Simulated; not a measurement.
Ag2H at 10 levels of theory: results, times and hardware

Ag2H has 3 atoms, and is taken here with a charge of +1 and with spin multiplicity 1. A run at the CCSD(T)/def2-TZVPP level (126 basis functions) finished in 7.5 s, on 4 threads of an Arm Neoverse V2, building on an earlier run. Every run below took under ten seconds.

Neighbour distances: Ag–Ag 2.85 Å, Ag–H 1.73 Å. Single points, computed with an electronic-structure code. Settings: no search from other starts. Each one ran with 4 threads of an Arm Neoverse V2.

Method        Basis                       Energy (hartree)  Correlation energy (hartree)  HOMO–LUMO gap (eV)  Wall time  Notes
BLYP-D4       def2-TZVP (86 functions)    −294.26946        –                             3.19                0.70 s     core potential; started from an earlier run
PBE-D4        def2-TZVP (86 functions)    −294.35479        –                             3.33                0.55 s     core potential; started from an earlier run
r²SCAN-D4     def2-TZVP (86 functions)    −294.42777        –                             3.78                1.3 s      core potential; started from an earlier run; also forces
HF            STO-3G (55 functions)       −10293.46880      –                             9.26                0.40 s
CAM-B3LYP-D4  def2-TZVP (86 functions)    −294.26489        –                             7.70                0.75 s     core potential; started from an earlier run
HSE06-D4      def2-TZVP (86 functions)    −294.32254        –                             4.71                0.70 s     core potential; started from an earlier run
ωB97X-V       def2-TZVP (86 functions)    −294.27898        –                             9.84                2.0 s      core potential; started from an earlier run
MP2           def2-TZVP (86 functions)    −293.54755        −0.93722                      –                   0.35 s     no frozen orbitals; core potential; started from an earlier run
RPA@PBE       def2-TZVP (86 functions)    −293.79604        −1.22799                      –                   1.1 s      no frozen orbitals; core potential; started from an earlier run
CCSD(T)       def2-TZVPP (126 functions)  −293.91812        −1.30651                      –                   7.5 s      no frozen orbitals; core potential; started from an earlier run

No ratio to PBE-D4/def2-TZVP is drawn for the higher levels, because of different settings or a start from an earlier run.

The CCSD(T)/def2-TZVPP run was launched with:
    dft run in.yaml --threads 4 --pin off --events-out ev --progress --plain --max-ram 3916MiB

Times are wall-clock times, each measured once on a shared host, where other jobs can slow it. The program was a development build of December 2026, and later builds may differ in speed. Results belong to these settings; their convergence is not shown here.
